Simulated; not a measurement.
# C2H10B2O2: results and run times by method

C2H10B2O2 has 16 atoms, and is taken here with a charge of +1 and with spin multiplicity 2. A run at the r²SCAN50/aug-cc-pVTZ level (506 basis functions) took 61 s, on 4 threads of an Intel Xeon Platinum 8488C (Sapphire Rapids). Every run below took under five minutes.

Neighbour distances: C–O 1.46 Å, B–O 1.50 to 1.57 Å, C–H 1.05 to 1.11 Å, B–H 1.14 to 1.21 Å. The geometry need not be a minimum. Single point with forces, run with an electronic-structure code. Settings: aug-cc-pVTZ (506 functions); unrestricted. r²SCAN50 took 61 s on 4 threads of an Intel Xeon Platinum 8488C (Sapphire Rapids). Result: energy −281.93533 hartree.

Another geometry was used too. Neighbour distances: C–O 1.42 to 1.48 Å, B–O 1.50 to 1.60 Å, C–H 1.03 to 1.10 Å, B–H 1.16 to 1.25 Å. The geometry need not be a minimum. Single point with forces, run with an electronic-structure code. Settings: 6-31G (74 functions); unrestricted. B97 took 3.6 s on 4 threads of an Intel Xeon Platinum 8488C (Sapphire Rapids). Result: energy −281.89029 hartree.

The r²SCAN50/aug-cc-pVTZ run was launched with `dft run in.yaml --threads 4 --pin off --events-out ev --progress --plain --max-ram 11315MiB`.

Each time is the wall time of a single run on a host shared with other jobs, which makes it rough. The times of the program are those of a development build of December 2026. Unless noted, its times include a search for a lower state from other starts. The results hold for the settings shown, and need not be converged.
